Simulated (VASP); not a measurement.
# Timings for ScIn3As: PBE and r²SCAN

The system is a crystal of composition ScIn3As. A run at the r²SCAN level (10 atoms, 8×8×2 k mesh) took 33 min in VASP, with 1 MPI rank on an Intel Xeon.

Cell: 10 atoms, space group P4/nmm, edges of 3.792, 3.792 and 18.411 Å, angles of 90°, 26.47 Å³ per atom. Single points with forces and stress, computed with VASP 6.6.1. Settings: plane waves to 520 eV with PAW (As, In_d, Sc_sv); an 8×8×2 k mesh; no spin polarisation.
- PBE: 14 min with 1 MPI rank on an AMD EPYC (Zen 5); no gap, pressure 0.1 GPa, largest force 0.014 eV/Å
- r²SCAN (also fields on a grid): 33 min with 1 MPI rank on an Intel Xeon; no gap, pressure −1.0 GPa, largest force 0.079 eV/Å

No cost ratio is given, since the runs differ in hardware and settings. The time of r²SCAN includes a first step with PBE, which took 8.2 min.

Each step of the r²SCAN run was launched with `mpirun -np 1 vasp_std > vasp.out`.

Times are wall-clock times, each measured once on a host shared with other jobs, which makes it rough. Results belong to these settings; their convergence is not shown here.
